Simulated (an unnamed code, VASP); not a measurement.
# How long does r²SCAN take for Cs2TlF3?

The system is a crystal of composition Cs2TlF3. A relaxation of cell and atoms at the r²SCAN+rVV10 level (6 atoms, 6×6×4 k mesh) needed 1.7 min in the unnamed code, on 2 threads of an Arm Neoverse V2.

Starting cell: 6 atoms, space group P-6m2, edges of 4.375, 4.375 and 9.534 Å, angles of 90°, 90° and 120°, 26.35 Å³ per atom. Relaxation of cell and atoms, computed with the unnamed code. Settings: plane waves to 500 eV with PAW; a 6×6×4 k mesh; no spin polarisation. r²SCAN+rVV10 took 1.7 min on 2 threads of an Arm Neoverse V2. Result: relaxed volume 24.90 Å³/atom, gap 1.28 eV.

The cell is the same as at the start above. Single point with forces and stress, run with VASP 6.6.1. Settings: plane waves to 520 eV with PAW (Cs_sv, F, Tl_d); a 6×6×4 k mesh; no spin polarisation; PBEsol. Result: gap 0.61 eV, pressure 0.0 GPa, largest force 0.058 eV/Å.

The r²SCAN+rVV10 run was launched with `dft run input.yaml --threads 2 --pin off --max-ram 2211MiB --backend cpu --events-out ev --progress --plain --runs-dir out`.

Times are wall-clock times, each measured once on a shared host, where other jobs can slow it. The times of the unnamed code are those of a development build of December 2026. Gaps are read on the k mesh, which can miss the band edges. The results hold for the settings shown, and need not be converged.
